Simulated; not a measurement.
The cost of calculations on Au2H2

Au2H2 has 4 atoms, and is taken here as neutral and with spin multiplicity 3, which need not be its ground state. A run at the PBE0-D4/def2-TZVP level (92 basis functions) took 1.7 s, on 4 threads of an Arm Neoverse V2.

Neighbour distances: Au–Au 2.65 Å, Au–H 1.55 Å. Single points, run with an electronic-structure code. Settings: def2-TZVP (92 functions); unrestricted; no search from other starts; core potential. Each run used 4 threads of an Arm Neoverse V2.

Method     Energy (hartree)  Wall time  Notes
PBE-D4     −272.66626        1.1 s      started from an earlier run
r²SCAN-D4  −272.69935        2.5 s      started from an earlier run
PBE0-D4    −272.55856        1.7 s

No ratio to PBE-D4 is drawn for r²SCAN-D4 or PBE0-D4, because of different settings or a start from an earlier run.

The PBE0-D4 run was launched with:
    dft run in.yaml --threads 4 --pin off --events-out ev --progress --plain --max-ram 3916MiB

Times are wall-clock times, each measured once on a host shared with other jobs, which makes it rough. The times of the program are those of a development build of December 2026. Results belong to these settings; their convergence is not shown here.
